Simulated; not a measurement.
# Timings for C2H6AlLi: PBE, CCSD(T) and more

C2H6AlLi has 10 atoms, and is taken here as neutral and with spin multiplicity 1. A run at the CCSD(T)/def2-TZVPP level (207 basis functions) needed 66 s, on 2 threads of an Arm Neoverse V2. Every run below took under five minutes.

Neighbour distances include: Al–C 1.80 to 2.05 Å, Li–Al 2.42 Å, Li–C 2.09 Å, Al–H 1.68 Å. Single points, computed with an electronic-structure code. Settings: def2-TZVPP (207 functions). Each run used 2 threads of an Arm Neoverse V2.
- PBE-D4: 2.9 s; energy −329.48896 hartree
- r²SCAN-D4: 6.0 s; energy −329.67998 hartree
- B3LYP-D4: 3.6 s; energy −329.81062 hartree
- PBE0-D4: 3.7 s; energy −329.52749 hartree, HOMO–LUMO gap 2.66 eV
- ωB97M-V: 12 s; energy −329.67928 hartree
- CCSD(T) (7 frozen orbitals): 66 s; energy −329.12820 hartree, correlation energy −0.56036 hartree

On like hardware and at like settings, r²SCAN-D4 took about 2.1 times as long as PBE-D4, ωB97M-V about 4.2 times and CCSD(T) about 23 times.

The CCSD(T) run was launched with `dft run in.yaml --threads 2 --pin off --events-out ev --progress --plain --max-ram 4352MiB`.

Each time is the wall time of a single run on a host shared with other jobs, which makes it rough. The program was a development build of December 2026, and later builds may differ in speed. Unless noted, its times include a search for a lower state from other starts. Results belong to these settings; their convergence is not shown here.
